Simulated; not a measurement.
# The cost of calculations on Ti3Zn2O8

The system is a crystal of composition Ti3Zn2O8. A run at the r²SCAN level (13 atoms, 5×5×5 k mesh) took 46 s, on 1 thread of an Arm Neoverse V1. Every run below took under five minutes.

Cell: 13 atoms, space group R-3m, edges of 5.920 Å, angles of 61°, 11.55 Å³ per atom. Single points with forces, stress and field gradients, computed with an electronic-structure code. Settings: a 5×5×5 k mesh; no spin polarisation. Hardware for each run: 1 thread of an Arm Neoverse V1.
- PBE (plane waves to 460 eV with PAW with unfrozen cores): 98 s; gap 1.89 eV, pressure −1.0 GPa, largest force 0.089 eV/Å
- r²SCAN (plane waves to 500 eV with PAW; also populations): 46 s; gap 2.30 eV, pressure −6.1 GPa, largest force 0.223 eV/Å

No ratio is drawn from the two times, since the runs differ in settings.

The r²SCAN run was launched with `dft run input.yaml --threads 1 --pin off --max-ram 2560MiB --backend cpu --events-out ev --progress --plain --runs-dir out`.

Times are wall-clock times, each measured once on a host shared with other jobs, which makes it rough. The times of the program are those of a development build of December 2026. Gaps are read on the k mesh, which can miss the band edges. The results hold for the settings shown, and need not be converged.
